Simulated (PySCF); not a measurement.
# How long does PBE0 take for C6H6NO?

C6H6NO (SMILES [O+]#CCn1cccc1) has 14 atoms, and is taken here with a charge of +1 and with spin multiplicity 1. A TDDFT calculation at the PBE0/def2-SVPD level (211 basis functions) took 26 s in PySCF, on 1 thread of an Arm Neoverse V1.

Neighbour distances: C–O 1.13 Å, C–N 1.38 to 1.44 Å, C–C 1.36 to 1.43 Å, C–H 1.07 to 1.10 Å. TDDFT calculations with polarisability, run with PySCF 2.14.0 (with in-house routines). Settings: density fitting. Hardware for each run: 1 thread of an Arm Neoverse V1.

| Method | Basis | Lowest singlet excitation (eV) | HOMO–LUMO gap (eV) | Wall time | Notes |
| --- | --- | --- | --- | --- | --- |
| revPBE | pcseg-1 (142 functions) | 2.00 | 1.86 | 15 s | 3 singlets and 2 triplets; continuum solvent, benzene |
| PBE0 | def2-SVPD (211 functions) | 2.42 | 3.47 | 26 s | 6 singlets and 2 triplets |

No cost ratio is given, since the runs differ in settings.

Times are wall-clock times, each measured once on a shared host, where other jobs can slow it. Results belong to these settings; their convergence is not shown here.
